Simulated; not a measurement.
# AlH5SeO3 at 2 levels of theory: results, times and hardware

AlH5SeO3 (SMILES [OH][Al-]([OH])([OH])[SeH2+]) has 10 atoms, and is taken here as neutral and with spin multiplicity 3, which need not be its ground state. A run at the PBE0/def2-SVPD level (174 basis functions) finished in 30 s, on 2 threads of an Arm Neoverse V2.

Neighbour distances: Al–Se 2.66 Å, Al–O 1.72 Å, Se–H 1.47 Å, O–H 0.96 Å. Single point, computed with an electronic-structure code. Settings: def2-SVPD (174 functions); unrestricted. PBE0 took 30 s on 2 threads of an Arm Neoverse V2. Result: energy −2871.47848 hartree.

Another geometry was used too. Neighbour distances: Al–Se 2.56 Å, Al–O 1.66 to 1.68 Å, Se–H 1.44 to 1.45 Å, O–H 0.94 Å. Single point, computed with an electronic-structure code. Settings: def2-SVP (117 functions); unrestricted; no search from other starts. r²SCAN-D4 took 6.9 s on 2 threads of an Arm Neoverse V2. Result: energy −2871.92449 hartree.

The PBE0/def2-SVPD run was launched with `dft run input.yaml --threads 2 --pin off --max-ram 5220MiB --events-out events.jsonl --progress --plain --runs-dir runs`.

Each time is the wall time of a single run on a host shared with other jobs, which makes it rough. The program was a development build of December 2026, and later builds may differ in speed. Unless noted, its times include a search for a lower state from other starts. The results hold for the settings shown, and need not be converged.
